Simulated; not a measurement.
Timings for TaP2S2: PBE, r²SCAN and more

The system is a sheet of composition TaP2S2. A run at the r²SCAN level (5 atoms, 12×12×1 k mesh) finished in 6.6 min, on 1 thread of an Arm Neoverse N1. Every run below took under ten minutes.

Cell: 5 atoms, edges of 3.293, 3.293 and 38.421 Å, angles of 90°, 90° and 120°. Single points with forces, stress, bands on a path, DOS, Bader charges and populations, run with an electronic-structure code. Settings: a 12×12×1 k mesh; no spin polarisation. Hardware for each run: 1 thread of an Arm Neoverse N1.

Method      Basis        Gap (eV)  Largest force (eV/Å)  Wall time  Notes
LDA         PAW, 420 eV  none      0.506                 3.7 min
PBE-D3(BJ)  PAW, 420 eV  none      0.003                 3.8 min
r²SCAN      PAW, 500 eV  none      0.450                 6.6 min    also fields on a grid

No ratio to PBE-D3(BJ) is drawn for r²SCAN, since the runs differ in settings.

The r²SCAN run was launched with:
    dft run input.yaml --threads 1 --pin off --max-ram 2560MiB --backend cpu --events-out ev --progress --plain --runs-dir out

Each time is the wall time of a single run on a host shared with other jobs, which makes it rough. The program was a development build of December 2026, and later builds may differ in speed. Results belong to these settings; their convergence is not shown here.
